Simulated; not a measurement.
# What PBE and CCSD(T) cost for C2H8FGaSi

C2H8FGaSi has 13 atoms, and is taken here with a charge of +1 and with spin multiplicity 2. A run at the CCSD(T)/def2-TZVPP level (295 basis functions) took 29 s, on one NVIDIA H100 GPU and 2 threads of an AMD EPYC 7R13 (Zen 3). Every run below took under a minute.

Neighbour distances include: Ga–Si 2.43 Å, Si–F 1.62 Å, Si–C 1.87 Å, Ga–H 1.57 to 1.58 Å. Single points, computed with an electronic-structure code. Settings: unrestricted. Each run used one NVIDIA H100 GPU and 2 threads of an AMD EPYC 7R13 (Zen 3).

| Method | Basis | Energy (hartree) | Correlation energy (hartree) | Wall time | Notes |
| --- | --- | --- | --- | --- | --- |
| PBE-D4 | def2-TZVPP (295 functions) | −2394.40076 | – | 6.0 s |  |
| r²SCAN-D4 | def2-TZVPP (295 functions) | −2394.92091 | – | 6.0 s |  |
| B3LYP-D4 | def2-TZVPP (295 functions) | −2395.13822 | – | 6.5 s |  |
| PBE0-D4 | def2-TZVPP (295 functions) | −2394.47812 | – | 6.5 s |  |
| ωB97M-V | def2-TZVPP (295 functions) | −2394.83052 | – | 13 s |  |
| B2PLYP | def2-TZVPP (295 functions) | −2394.42028 | – | 17 s | 17 frozen orbitals |
| MP2 | def2-QZVPP (570 functions) | −2393.15135 | −1.23351 | 17 s | 17 frozen orbitals |
| CCSD(T) | def2-TZVPP (295 functions) | −2392.87135 | −1.01260 | 29 s | 17 frozen orbitals |

No ratio to PBE-D4/def2-TZVPP is drawn for the higher levels, because of different settings or searches for a lower state.

The CCSD(T)/def2-TZVPP run was launched with `dft run in.yaml --threads 2 --pin off --events-out ev --progress --plain --max-ram 32768MiB --backend cuda --devices 0, --max-vram 18GiB`.

Each time is the wall time of a single run on a host shared with other jobs, which makes it rough. Other jobs may have used the GPU too. The times of the program are those of a development build of December 2026. Unless noted, its times include a search for a lower state from other starts. Results belong to these settings; their convergence is not shown here.
